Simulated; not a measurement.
# C2H5BrZn: results and run times by method

C2H5BrZn has 9 atoms, and is taken here as neutral and with spin multiplicity 1. A run at the r²SCAN-D4/def2-SVP level (116 basis functions) took 1.8 s, on 2 threads of an Intel Xeon at 2.7 GHz. Every run below took under ten seconds.

Neighbour distances: Zn–C 1.99 Å, C–C 1.51 Å, Br–H 1.40 Å, C–H 1.09 to 1.11 Å. No bond of normal length joins C2H4Zn and HBr, which come within 2.27 Å. Single points, run with an electronic-structure code. Each run used 2 threads of an Intel Xeon at 2.7 GHz.
- r²SCAN-D4 (def2-SVP, 116 functions; no search from other starts): 1.8 s; energy −4431.93641 hartree
- HF (STO-3G, 51 functions): 4.2 s; energy −4379.51806 hartree

No cost ratio is given, since the runs differ in settings.

The r²SCAN-D4/def2-SVP run was launched with `dft run input.yaml --threads 2 --pin off --max-ram 4350MiB --events-out events.jsonl --progress --plain --runs-dir runs`.

Times are wall-clock times, each measured once on a host shared with other jobs, which makes it rough. The program was a development build of December 2026, and later builds may differ in speed. Unless noted, its times include a search for a lower state from other starts. The results hold for the settings shown, and need not be converged.
